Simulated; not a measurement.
# The cost of calculations on AlBSiH5Cl

AlBSiH5Cl (SMILES [AlH2][SiH2]BCl) has 9 atoms, and is taken here as neutral and with spin multiplicity 1. A geometry optimisation at the PBE0-D4/6-31G* level (82 basis functions) needed 64 s, on 1 thread of an Arm Neoverse V2. Every run below took under five minutes.

Neighbour distances at the start include: Al–Si 2.44 Å, B–Cl 1.71 Å, B–Si 1.97 Å, Si–H 1.49 Å. Geometry optimisation, run with an electronic-structure code. Settings: 6-31G* (82 functions). PBE0-D4 took 64 s on 1 thread of an Arm Neoverse V2. Result: energy −1019.50131 hartree, dipole 0.98 D.

Neighbour distances at the start include: Al–Si 2.47 Å, B–Cl 1.76 Å, B–Si 2.00 Å, Si–H 1.51 Å. Geometry optimisation, run with an electronic-structure code. Settings: def2-SVP (93 functions). BHLYP-D4 took 3.8 min on 1 thread of an Arm Neoverse V2. Result: energy −1019.63703 hartree, dipole 0.64 D.

The PBE0-D4/6-31G* run was launched with `dft run input.yaml --threads 1 --pin off --max-ram 2048MiB --backend cpu --events-out ev --progress --plain --runs-dir out`.

Times are wall-clock times, each measured once on a host shared with other jobs, which makes it rough. The times of the program are those of a development build of December 2026. Unless noted, its times include a search for a lower state from other starts. The results hold for the settings shown, and need not be converged.
